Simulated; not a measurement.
# The cost of calculations on GaPHS

GaPHS has 4 atoms, and is taken here with a charge of +1 and with spin multiplicity 3, which need not be its ground state. A run at the CCSDT(Q)/cc-pVDZ level (68 basis functions) took 2.4 min, on 1 thread of an Arm Neoverse V2.

Neighbour distances: Ga–P 2.31 Å, P–S 1.94 Å, P–H 1.41 Å. Single points, computed with an electronic-structure code. Settings: cc-pVDZ (68 functions); unrestricted. Hardware for each run: 1 thread of an Arm Neoverse V2.

| Method | Energy (hartree) | Correlation energy (hartree) | Wall time | Notes |
| --- | --- | --- | --- | --- |
| LDA | −2658.99314 | – | 2.9 s |  |
| PBE | −2664.04815 | – | 6.5 s |  |
| r²SCAN | −2664.59167 | – | 9.0 s |  |
| HF | −2661.79023 | – | 11 s |  |
| B3LYP | −2664.74485 | – | 6.0 s |  |
| PBE0 | −2664.13828 | – | 6.5 s |  |
| ωB97M-V | −2664.50519 | – | 35 s |  |
| B2PLYP | −2663.97054 | – | 13 s | 24 frozen orbitals |
| RPA@PBE | −2662.22847 | −0.48784 | 10 s | 24 frozen orbitals |
| BCCD | −2662.08539 | −0.29516 | 65 s | 24 frozen orbitals |
| CCSD(T) | −2662.09844 | −0.30820 | 63 s | 24 frozen orbitals |
| CCSDT(Q) | −2662.10272 | −0.31248 | 2.4 min | 24 frozen orbitals |

No ratio to PBE is drawn for the higher levels, because of searches for a lower state. CCSDT(Q) lies 4.28 millihartree below CCSD(T). The T1 diagnostic reaches 0.078, so coupled cluster is less dependable here than usual.

The CCSDT(Q) run was launched with `dft run in.yaml --threads 1 --pin off --events-out ev --progress --plain --max-ram 2393MiB`.

Times are wall-clock times, each measured once on a host shared with other jobs, which makes it rough. The times of the program are those of a development build of December 2026. Unless noted, its times include a search for a lower state from other starts. Results belong to these settings; their convergence is not shown here.
